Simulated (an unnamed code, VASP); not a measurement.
# ScAl2As3: results and run times by method

The system is a crystal of composition ScAl2As3. A relaxation of cell and atoms at the r²SCAN+rVV10 level (6 atoms, 12×12×4 k mesh) took 45 min in VASP, with 1 MPI rank on an Intel Xeon.

Starting cell: 6 atoms, space group P-3m1, edges of 3.754, 3.754 and 9.170 Å, angles of 90°, 90° and 120°, 18.65 Å³ per atom. Relaxation of cell and atoms, computed with VASP 6.6.1. Settings: plane waves to 550 eV with PAW (Al, As, Sc_sv); a 12×12×4 k mesh; no spin polarisation. r²SCAN+rVV10 took 45 min with 1 MPI rank on an Intel Xeon. Result: relaxed volume 18.85 Å³/atom, no gap.

The time of r²SCAN+rVV10 includes a first relaxation with PBE, which took 9.7 min.

Starting cell: 6 atoms, space group P-3m1, edges of 3.826, 3.826 and 9.365 Å, angles of 90°, 90° and 120°, 19.79 Å³ per atom. Relaxation of cell and atoms, run with the unnamed code. Further output: fields on a grid. Settings: plane waves to 420 eV with PAW; a 6×6×2 k mesh; no spin polarisation; PBEsol. Result: relaxed volume 18.65 Å³/atom, no gap.

Each step of the r²SCAN+rVV10 run was launched with `mpirun -np 1 vasp_std > vasp.out`.

Each time is the wall time of a single run on a host shared with other jobs, which makes it rough. Results belong to these settings; their convergence is not shown here.
